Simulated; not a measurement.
# What PBE and CCSDT(Q) cost for HfHO

HfHO has 3 atoms, and is taken here as neutral and with spin multiplicity 6, which need not be its ground state. A run at the CCSDT(Q)/def2-SVP level (51 basis functions) took 3.4 min, on 1 thread of an Intel Xeon at 2.6 GHz.

Neighbour distances: Hf–O 2.64 Å, O–H 0.99 Å. Single points, computed with an electronic-structure code. Settings: unrestricted; core potential.

| Method | Basis | Energy (hartree) | Correlation energy (hartree) | Wall time | Hardware | Notes |
| --- | --- | --- | --- | --- | --- | --- |
| PBE | def2-SVP (51 functions) | −123.42739 | – | 20 s | 1 thread, Intel Xeon at 2.6 GHz |  |
| r²SCAN | def2-SVP (51 functions) | −123.48329 | – | 39 s | 1 thread, Intel Xeon at 2.6 GHz |  |
| HF | def2-SVP (51 functions) | −122.65185 | – | 11 s | 1 thread, Intel Xeon at 2.6 GHz |  |
| HSE06 | def2-SVP (51 functions) | −123.39475 | – | 27 s | 1 thread, Intel Xeon at 2.6 GHz |  |
| PBE0 | def2-SVP (51 functions) | −123.39861 | – | 10 s | 1 thread, Intel Xeon at 2.6 GHz |  |
| ωB97M-V | def2-SVP (51 functions) | −123.36883 | – | 40 s | 1 thread, Intel Xeon at 2.6 GHz |  |
| B2PLYP | def2-SVP (51 functions) | −123.23878 | – | 13 s | 1 thread, Intel Xeon at 2.6 GHz | 5 frozen orbitals |
| RPA@PBE | def2-SVP (51 functions) | −122.98115 | −0.34861 | 28 s | 1 thread, Intel Xeon at 2.6 GHz | 5 frozen orbitals |
| RPA@PBE | def2-TZVPP (101 functions) | −123.19930 | −0.46548 | 29 s | 1 × NVIDIA H100 + 2 threads, AMD EPYC 7R13 (Zen 3) | 5 frozen orbitals |
| CCSD(T) | def2-SVP (51 functions) | −122.85265 | −0.20080 | 93 s | 1 thread, Intel Xeon at 2.6 GHz | 5 frozen orbitals |
| CCSDT(Q) | def2-SVP (51 functions) | −122.85358 | −0.20172 | 3.4 min | 1 thread, Intel Xeon at 2.6 GHz | 5 frozen orbitals |

No ratio to PBE/def2-SVP is drawn for the higher levels, because of different hardware or settings or searches for a lower state. CCSDT(Q)/def2-SVP lies 0.93 millihartree below CCSD(T)/def2-SVP.

The CCSDT(Q)/def2-SVP run was launched with `dft run in.yaml --threads 1 --pin off --events-out ev --progress --plain --max-ram 2393MiB`.

Times are wall-clock times, each measured once on a host shared with other jobs, which makes it rough. Other jobs may have used the GPU too. The program was a development build of December 2026, and later builds may differ in speed. Unless noted, its times include a search for a lower state from other starts. The results hold for the settings shown, and need not be converged.
